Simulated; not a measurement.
# How long does r²SCAN take for CH5ClInSi?

CH5ClInSi (SMILES [CH2]1[SiH2][Cl]->[InH]1) has 9 atoms, and is taken here as neutral and with spin multiplicity 2. A run at the r²SCAN-D4/def2-SVP level (101 basis functions) took 5.1 s, on 2 threads of an Arm Neoverse V2.

Neighbour distances include: In–Cl 2.81 Å, In–C 2.60 Å, Si–Cl 2.12 Å, Si–C 1.85 Å. Single points, computed with an electronic-structure code. Settings: unrestricted. Each one ran with 2 threads of an Arm Neoverse V2.
- r²SCAN-D4 (def2-SVP, 101 functions; no search from other starts; core potential): 5.1 s; energy −980.64888 hartree
- HF (STO-3G, 55 functions): 0.80 s; energy −6463.33021 hartree

No cost ratio is given, since the runs differ in settings.

The r²SCAN-D4/def2-SVP run was launched with `dft run input.yaml --threads 2 --pin off --max-ram 4350MiB --events-out events.jsonl --progress --plain --runs-dir runs`.

Times are wall-clock times, each measured once on a shared host, where other jobs can slow it. The times of the program are those of a development build of December 2026. Unless noted, its times include a search for a lower state from other starts. Results belong to these settings; their convergence is not shown here.
